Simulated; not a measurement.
# LiAlHF at 6 levels of theory: results, times and hardware

LiAlHF has 4 atoms, and is taken here as neutral and with spin multiplicity 1. A run at the CCSD(T)/def2-TZVPP level (106 basis functions) needed 1.7 s, on 2 threads of an Arm Neoverse V1. Every run below took under ten seconds.

Neighbour distances include: Al–F 1.83 Å, Li–Al 2.61 Å, Li–F 1.72 Å, Al–H 1.87 Å. Single points, computed with an electronic-structure code. Settings: def2-TZVPP (106 functions). Each run used 2 threads of an Arm Neoverse V1.

| Method | Energy (hartree) | Correlation energy (hartree) | HOMO–LUMO gap (eV) | Wall time | Notes |
| --- | --- | --- | --- | --- | --- |
| PBE-D4 | −350.26377 | – | – | 0.80 s |  |
| r²SCAN-D4 | −350.44085 | – | – | 1.7 s |  |
| B3LYP-D4 | −350.55823 | – | – | 0.90 s |  |
| PBE0-D4 | −350.28791 | – | 4.05 | 0.90 s |  |
| ωB97M-V | −350.47176 | – | – | 3.6 s |  |
| CCSD(T) | −349.91690 | −0.40450 | – | 1.7 s | 6 frozen orbitals |

On like hardware and at like settings, ωB97M-V took about 2.1 times as long as r²SCAN-D4, and CCSD(T) about as long. No ratio to r²SCAN-D4 is drawn for B3LYP-D4 or PBE0-D4, because of a very short run.

The CCSD(T) run was launched with `dft run in.yaml --threads 2 --pin off --events-out ev --progress --plain --max-ram 4352MiB`.

Times are wall-clock times, each measured once on a host shared with other jobs, which makes it rough. The times of the program are those of a development build of December 2026. Unless noted, its times include a search for a lower state from other starts. The results hold for the settings shown, and need not be converged.
